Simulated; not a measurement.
# The cost of calculations on In3Se3Cl3

In3Se3Cl3 has 9 atoms, and is taken here with a charge of +1 and with spin multiplicity 2. A run at the B3LYP-D4/def2-TZVP level (405 basis functions) finished in 4.7 s, on one NVIDIA H100 GPU and 2 threads of an AMD EPYC 7R13 (Zen 3), building on an earlier run. Every run below took under ten seconds.

Neighbour distances: In–Se 2.53 Å, In–Cl 2.37 Å. Single points, computed with an electronic-structure code. Settings: def2-TZVP (405 functions); unrestricted; no search from other starts; density fitting; core potential. Hardware for each run: one NVIDIA H100 GPU and 2 threads of an AMD EPYC 7R13 (Zen 3).
- PBE-D4 (started from an earlier run): 6.5 s; energy −9154.19817 hartree
- B3LYP-D4 (started from an earlier run): 4.7 s; energy −9156.16201 hartree
- PBE0-D4: 7.0 s; energy −9154.51079 hartree

No ratio to PBE-D4 is drawn for B3LYP-D4 or PBE0-D4, because of different settings or a start from an earlier run.

The B3LYP-D4 run was launched with `dft run in.yaml --threads 2 --pin off --events-out ev --progress --plain --max-ram 31744MiB --backend cuda --devices 0, --max-vram 18GiB`.

Times are wall-clock times, each measured once on a shared host, where other jobs can slow it. Other jobs may have used the GPU too. The program was a development build of December 2026, and later builds may differ in speed. The results hold for the settings shown, and need not be converged.
